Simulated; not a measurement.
# Li11F11 at 2 levels of theory: results, times and hardware

Li11F11 has 22 atoms, and is taken here as neutral and with spin multiplicity 3, which need not be its ground state. A run at the PBE0-D4/def2-SVP level (253 basis functions) needed 1.8 min, on 4 threads of an Arm Neoverse V2. Every run below took under five minutes.

Neighbour distances: Li–F 1.76 to 1.83 Å, Li–Li 2.41 to 3.18 Å. Single points, run with an electronic-structure code. Settings: def2-SVP (253 functions); unrestricted; no search from other starts. Each run used 4 threads of an Arm Neoverse V2.
- PBE-D4 (started from an earlier run): 74 s; energy −1180.15635 hartree
- PBE0-D4: 1.8 min; energy −1180.14669 hartree

No cost ratio is given, since the runs differ in settings.

The PBE0-D4 run was launched with `dft run in.yaml --threads 4 --pin off --events-out ev --progress --plain --max-ram 6963MiB`.

Each time is the wall time of a single run on a host shared with other jobs, which makes it rough. The program was a development build of December 2026, and later builds may differ in speed. Results belong to these settings; their convergence is not shown here.
